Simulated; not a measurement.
# C2H6Ge: results and run times by method

C2H6Ge (SMILES C[CH2][GeH]) has 9 atoms, and is taken here as neutral and with spin multiplicity 3, which need not be its ground state. A run at the CCSD(T)/def2-TZVP level (146 basis functions) took 2.0 min, on 2 threads of an Arm Neoverse V2.

Neighbour distances: Ge–C 1.99 Å, C–C 1.52 Å, Ge–H 1.55 Å, C–H 1.10 Å. Single point, computed with an electronic-structure code. Settings: def2-TZVP (146 functions); unrestricted. CCSD(T) (11 frozen orbitals) took 2.0 min on 2 threads of an Arm Neoverse V2. Result: energy −2155.17249 hartree, correlation energy −0.61244 hartree.

Another geometry was used too. Neighbour distances: Ge–C 2.00 Å, C–C 1.52 Å, Ge–H 1.60 Å, C–H 1.10 to 1.11 Å. Single point, computed with an electronic-structure code. Settings: def2-TZVPD (182 functions); unrestricted. PBE0 took 7.8 s on 2 threads of an Arm Neoverse V2. Result: energy −2156.39291 hartree.

The CCSD(T)/def2-TZVP run was launched with `dft run input.yaml --threads 2 --pin off --max-ram 5220MiB --events-out events.jsonl --progress --plain --runs-dir runs`.

Each time is the wall time of a single run on a shared host, where other jobs can slow it. The times of the program are those of a development build of December 2026. Unless noted, its times include a search for a lower state from other starts. The results hold for the settings shown, and need not be converged.
